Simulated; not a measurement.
# How long does B3LYP take for BH3Cl2?

BH3Cl2 has 6 atoms, and is taken here as neutral and with spin multiplicity 1. A geometry optimisation at the B3LYP-D4/cc-pVDZ level (65 basis functions) finished in 17 s, on 1 thread of an AMD EPYC 9R45 (Zen 5). Every run below took under a minute.

Neighbour distances at the start: B–Cl 1.75 Å, Cl–H 1.34 Å, B–H 1.20 Å. No bond of normal length joins BH2Cl and HCl, which come within 1.86 Å. Geometry optimisation, computed with an electronic-structure code. Settings: cc-pVDZ (65 functions). B3LYP-D4 took 17 s on 1 thread of an AMD EPYC 9R45 (Zen 5). Result: energy −947.11822 hartree, dipole 1.39 D.

Neighbour distances at the start: B–Cl 1.75 Å, Cl–H 1.34 Å, B–H 1.19 to 1.20 Å. No bond of normal length joins BH2Cl and HCl, which come within 1.86 Å. Geometry optimisation, computed with an electronic-structure code. Settings: def2-mTZVP (72 functions). revPBE-D4 took 33 s on 1 thread of an Arm Neoverse V1. Result: energy −946.92091 hartree, dipole 1.76 D.

The B3LYP-D4/cc-pVDZ run was launched with `dft run input.yaml --threads 1 --pin off --max-ram 2048MiB --backend cpu --events-out ev --progress --plain --runs-dir out`.

Each time is the wall time of a single run on a shared host, where other jobs can slow it. The program was a development build of December 2026, and later builds may differ in speed. Unless noted, its times include a search for a lower state from other starts. Results belong to these settings; their convergence is not shown here.
